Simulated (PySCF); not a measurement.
# How long does ωB97X take for C2H2O4Yb?

C2H2O4Yb has 9 atoms, and is taken here as neutral and with spin multiplicity 1. A run at the ωB97X level (125 basis functions) needed 17 s in PySCF, on 2 threads of an Arm Neoverse N1, building on an earlier run. Every run below took under a minute.

Neighbour distances: Yb–O 2.41 Å, Yb–C 2.72 Å, C–O 1.27 Å, C–H 1.12 Å. Single points with forces, run with PySCF 2.14.0. Settings: Yb lcecp-0-SVP with ECP60, O def2-SVP, C def2-SVP, H def2-SVP (125 functions); density fitting; 14 f electrons in the core, outside the multiplicity; started from an earlier run. Hardware for each run: 2 threads of an Arm Neoverse N1.
- revPBE: 13 s; energy −411.13121 hartree, HOMO–LUMO gap 4.61 eV
- r²SCAN: 21 s; energy −411.02522 hartree, HOMO–LUMO gap 5.51 eV
- HF: 6.8 s; energy −408.84389 hartree, HOMO–LUMO gap 13.05 eV
- ωB97X: 17 s; energy −411.13342 hartree, HOMO–LUMO gap 11.24 eV

No ratio to revPBE is drawn for r²SCAN or ωB97X, because of a start from an earlier run.

The ωB97X run was launched with `OMP_NUM_THREADS=2 python run.py`.

Each time is the wall time of a single run on a shared host, where other jobs can slow it. Results belong to these settings; their convergence is not shown here.
